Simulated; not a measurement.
# How long does PBE0 take for Fe2O?

Fe2O has 3 atoms, and is taken here as neutral and with spin multiplicity 9, which need not be its ground state. A run at the PBE0-D4/def2-SVPD level (91 basis functions) needed 64 s, on 4 threads of an Intel Xeon at 2.5 GHz (Skylake/Cascade Lake). Every run below took under ten minutes.

Neighbour distances: Fe–Fe 2.50 Å, Fe–O 1.80 Å. Single points, run with an electronic-structure code. Settings: unrestricted. Each one ran with 4 threads of an Intel Xeon at 2.5 GHz (Skylake/Cascade Lake).

| Method | Basis | Energy (hartree) | Wall time | Notes |
| --- | --- | --- | --- | --- |
| LDA | def2-TZVPPD | −2597.25192 | 56 s |  |
| PBE-D4 | def2-TZVPPD | −2602.15035 | 3.2 min |  |
| r²SCAN-D4 | def2-TZVPPD | −2602.61825 | 7.9 min |  |
| B3LYP-D4 | def2-TZVPPD | −2602.74741 | 2.0 min |  |
| PBE0-D4 | def2-SVPD (91 functions) | −2601.71064 | 64 s |  |
| ωB97M-V | def2-TZVPPD | −2602.49407 | 3.4 min |  |
| B2PLYP | def2-TZVPPD | −2602.27001 | 2.4 min | 11 frozen orbitals |

No ratio to PBE-D4/def2-TZVPPD is drawn for the higher levels, because of different settings or searches for a lower state. ⟨S²⟩ of the unrestricted determinant reaches 20.38, against 20.00 for a pure spin state.

The PBE0-D4/def2-SVPD run was launched with `dft run input.yaml --threads 4 --pin off --max-ram 10240MiB --backend cpu --events-out ev --progress --plain --runs-dir out`.

Times are wall-clock times, each measured once on a shared host, where other jobs can slow it. The times of the program are those of a development build of December 2026. Unless noted, its times include a search for a lower state from other starts. The results hold for the settings shown, and need not be converged.
